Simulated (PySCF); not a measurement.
How long does PBE0 take for C3H13GeNSi?

C3H13GeNSi (SMILES C[CH](C)[GeH2][NH][SiH3]) has 19 atoms, and is taken here as neutral and with spin multiplicity 1. A TDDFT calculation at the PBE0/def2-SVPD level (246 basis functions) finished in 40 s in PySCF, on 1 thread of an Intel Xeon 6975P-C (Granite Rapids). Every run below took under a minute.

Neighbour distances include: Ge–N 1.83 Å, Ge–C 2.01 Å, Si–N 1.73 Å, C–C 1.52 Å. TDDFT calculations with polarisability, computed with PySCF 2.14.0 (with in-house routines). Settings: density fitting. Each one ran with 1 thread of an Intel Xeon 6975P-C (Granite Rapids).

Method  Basis                      Lowest singlet excitation (eV)  HOMO–LUMO gap (eV)  Wall time  Notes
BP86    6-31G* (132 functions)     5.27                            5.14                19 s       3 singlets
PBE0    def2-SVPD (246 functions)  5.68                            6.99                40 s       6 singlets and 2 triplets; also fields on a grid

No cost ratio is given, since the runs differ in settings.

Times are wall-clock times, each measured once on a host shared with other jobs, which makes it rough. Results belong to these settings; their convergence is not shown here.
